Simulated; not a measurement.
# The cost of calculations on ScSi47C47

The system is a supercell of composition ScSi47C47 with a charge of −1 per cell. A run at the HSE06 level (95 atoms, 1×1×1 shifted k mesh) finished in 76 s, on 8 threads of an Intel Xeon 6975P-C (Granite Rapids), building on an earlier run. Every run below took under five minutes.

Cell: 95 atoms, edges of 10.718, 10.718 and 10.129 Å, angles of 90°, 90° and 120°, 10.61 Å³ per atom. Single points with forces, run with an electronic-structure code. Settings: a 1×1×1 shifted k mesh; no spin polarisation. Each one ran with 8 threads of an Intel Xeon 6975P-C (Granite Rapids).

| Method | Basis | Gap (eV) | Largest force (eV/Å) | Wall time | Notes |
| --- | --- | --- | --- | --- | --- |
| PBE | PAW (an earlier set), 420 eV | 0.60 | 0.020 | 2.7 s | started from an earlier run |
| r²SCAN | PAW (an earlier set), 500 eV | 0.73 | 0.181 | 8.2 s |  |
| HSE06 | PAW (an earlier set), 420 eV | 1.21 | 0.256 | 76 s | started from an earlier run; also populations and analysis of states |

No ratio to PBE is drawn for r²SCAN or HSE06, since the runs differ in settings. From PBE to HSE06 the gap goes from 0.60 to 1.21 eV.

The HSE06 run was launched with `dft run input.yaml --threads 8 --pin off --max-ram 19783MiB --backend cpu --events-out ev --progress --plain --runs-dir out`.

Times are wall-clock times, each measured once on a host shared with other jobs, which makes it rough. The program was a development build of December 2026, and later builds may differ in speed. Gaps lie between the cell's highest filled and lowest empty level on the k mesh. The results hold for the settings shown, and need not be converged.
